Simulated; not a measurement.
# TiZn2N2: results and run times by method

The system is a crystal of composition TiZn2N2. A run at the r²SCAN level (5 atoms, 12×12×12 k mesh) needed 40 s, on 1 thread of an AMD EPYC 7R43 (Zen 3).

Cell: 5 atoms, space group R-3m, edges of 7.477 Å, angles of 23.6°, 11.77 Å³ per atom. Single points with forces and stress, run with an electronic-structure code. Settings: a 12×12×12 k mesh; no spin polarisation. Each run used 1 thread of an AMD EPYC 7R43 (Zen 3).

| Method | Basis | Gap (eV) | Pressure (GPa) | Largest force (eV/Å) | Wall time | Notes |
| --- | --- | --- | --- | --- | --- | --- |
| PBE | PAW, 420 eV | 0.20 | 0.0 | 0.003 | 1.7 min | also bands on a path, DOS, Bader charges, populations and fields on a grid |
| r²SCAN | PAW, 500 eV | 0.28 | −3.8 | 0.017 | 40 s |  |

No ratio is drawn from the two times, since the runs differ in settings.

The r²SCAN run was launched with `dft run input.yaml --threads 1 --pin off --max-ram 2560MiB --backend cpu --events-out ev --progress --plain --runs-dir out`.

Each time is the wall time of a single run on a shared host, where other jobs can slow it. The program was a development build of December 2026, and later builds may differ in speed. Gaps are read on the k mesh, which can miss the band edges. The results hold for the settings shown, and need not be converged.
